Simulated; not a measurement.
# CH6BClNSb: results and run times by method

CH6BClNSb (SMILES C[B](Cl)[SbH][NH2]) has 11 atoms, and is taken here as neutral and with spin multiplicity 1. A run at the CCSD(T)/def2-TZVPP level (269 basis functions) finished in 5.7 min, on 4 threads of an Arm Neoverse V2. Every run below took under ten minutes.

Neighbour distances include: Sb–N 2.05 Å, B–Sb 2.25 Å, B–Cl 1.76 Å, B–C 1.55 Å. Single points, computed with an electronic-structure code. Settings: core potential. Each run used 4 threads of an Arm Neoverse V2.

| Method | Basis | Energy (hartree) | Correlation energy (hartree) | HOMO–LUMO gap (eV) | Dipole (D) | Wall time | Notes |
| --- | --- | --- | --- | --- | --- | --- | --- |
| LDA | def2-TZVPP (269 functions) | −818.89420 | – | 3.15 | – | 1.4 s |  |
| revPBE-D4 | def2-TZVPP (269 functions) | −821.82761 | – | 3.24 | – | 2.5 s |  |
| B97M-V | def2-TZVPP (269 functions) | −821.75992 | – | 3.75 | – | 11 s |  |
| r²SCAN-D4 | def2-TZVPP (269 functions) | −821.86765 | – | 3.71 | 1.42 | 6.0 s | also forces |
| HSE06-D4 | def2-TZVPP (269 functions) | −821.57033 | – | 4.43 | – | 4.1 s |  |
| PBE0-D4 | def2-TZVPP (269 functions) | −821.58773 | – | 5.20 | – | 3.8 s |  |
| r²SCAN0-D4 | def2-TZVPP (269 functions) | −821.82112 | – | 5.50 | – | 6.0 s |  |
| B2PLYP | def2-TZVPP (269 functions) | −821.42463 | – | – | – | 7.0 s | 12 frozen orbitals |
| MP2 | def2-QZVPP (503 functions) | −820.69925 | −1.32797 | – | – | 26 s | 12 frozen orbitals |
| RPA@PBE | def2-TZVPP (269 functions) | −820.91601 | −1.62639 | – | – | 8.0 s | 12 frozen orbitals |
| CCSD(T) | def2-TZVPP (269 functions) | −820.46484 | −1.11390 | – | – | 5.7 min | 12 frozen orbitals |

With matching settings and hardware, B2PLYP/def2-TZVPP took about 4.8 times as long as LDA/def2-TZVPP, RPA@PBE/def2-TZVPP about 5.5 times and CCSD(T)/def2-TZVPP about 240 times. No ratio to LDA/def2-TZVPP is drawn for r²SCAN-D4/def2-TZVPP or MP2/def2-QZVPP, since the runs differ in settings.

The CCSD(T)/def2-TZVPP run was launched with `dft run in.yaml --threads 4 --pin off --events-out ev --progress --plain --max-ram 10444MiB`.

Each time is the wall time of a single run on a host shared with other jobs, which makes it rough. The times of the program are those of a development build of December 2026. Unless noted, its times include a search for a lower state from other starts. The results hold for the settings shown, and need not be converged.
